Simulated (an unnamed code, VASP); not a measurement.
How long does r²SCAN take for Mg3O3?

The system is a slab of composition Mg3O3. A run at the r²SCAN level (6 atoms, 10×10×1 k mesh) took 9.5 s in the unnamed code, on 2 threads of an Intel Xeon 6975P-C (Granite Rapids).

Starting cell: 6 atoms, edges of 3.008, 3.008 and 20.254 Å, angles of 90°. Relaxation of the atoms, computed with VASP 6.6.1. Settings: plane waves to 520 eV with PAW (Mg, O); a 10×10×1 k mesh; no spin polarisation. PBE result: gap 3.42 eV.

Another structure of this composition: 6 atoms, edges of 2.973, 2.973 and 20.204 Å, angles of 90°. Single point with forces and stress, computed with the unnamed code. Settings: plane waves to 500 eV with PAW; a 10×10×1 k mesh; no spin polarisation. r²SCAN took 9.5 s on 2 threads of an Intel Xeon 6975P-C (Granite Rapids). Result: gap 4.15 eV.

The r²SCAN run was launched with:
    dft run input.yaml --threads 2 --pin off --max-ram 4096MiB --backend cpu --events-out ev --progress --plain --runs-dir out

Times are wall-clock times, each measured once on a host shared with other jobs, which makes it rough. The times of the unnamed code are those of a development build of December 2026. Gaps lie between the cell's highest filled and lowest empty level on the k mesh. Results belong to these settings; their convergence is not shown here.
